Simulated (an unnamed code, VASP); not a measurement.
# TiH2: results and run times by method

The system is a crystal of composition TiH2. A run at the HSE06 level (3 atoms, 8×8×8 k mesh) finished in 18 s in the unnamed code, on 4 threads of an Intel Xeon Platinum 8375C (Ice Lake).

Cell: 3 atoms, space group I4/mmm, edges of 3.054 Å, angles of 117.3°, 117.3° and 94.7°, 6.96 Å³ per atom. Single points with forces and stress, run with the unnamed code. Settings: no spin polarisation.

| Method | Basis | k mesh | Gap (eV) | Pressure (GPa) | Wall time | Hardware |
| --- | --- | --- | --- | --- | --- | --- |
| PBEsol | PAW (an earlier set), 420 eV | 6×6×6 | none | 0.0 | 0.47 s | 2 threads, Intel Xeon at 2.3 GHz |
| r²SCAN | PAW (an earlier set), 500 eV | 18×18×18 | none | 3.2 | 8.2 s | 2 threads, Arm Neoverse V1 |
| HSE06 | PAW (an earlier set), 420 eV | 8×8×8 | none | 0.5 | 18 s | 4 threads, Intel Xeon Platinum 8375C (Ice Lake) |

No ratio to PBEsol is drawn for r²SCAN or HSE06, since the runs differ in hardware and settings.

Starting cell: 3 atoms, space group I4/mmm, edges of 3.077 Å, angles of 117.3°, 117.3° and 94.7°, 7.12 Å³ per atom. Relaxations of cell and atoms, computed with VASP 6.6.1. Settings: an 18×18×18 k mesh; no spin polarisation.

| Method | Basis | Relaxed volume (Å³/atom) | Gap (eV) | Hardware |
| --- | --- | --- | --- | --- |
| PBE | PAW (H, Ti_sv), 600 eV | 7.19 | none | 1 MPI rank, Intel Xeon Platinum 8259CL (Cascade Lake) |
| r²SCAN | PAW (H, Ti_sv), 550 eV | 7.13 | none | 1 MPI rank, AMD EPYC (Zen 5) |

The HSE06 run was launched with `dft run input.yaml --threads 4 --pin off --max-ram 10240MiB --backend cpu --events-out ev --progress --plain --runs-dir out`.

Each time is the wall time of a single run on a shared host, where other jobs can slow it. The times of the unnamed code are those of a development build of December 2026. The 6×6×6 mesh is coarse, and a denser one would cost more. Results belong to these settings; their convergence is not shown here.
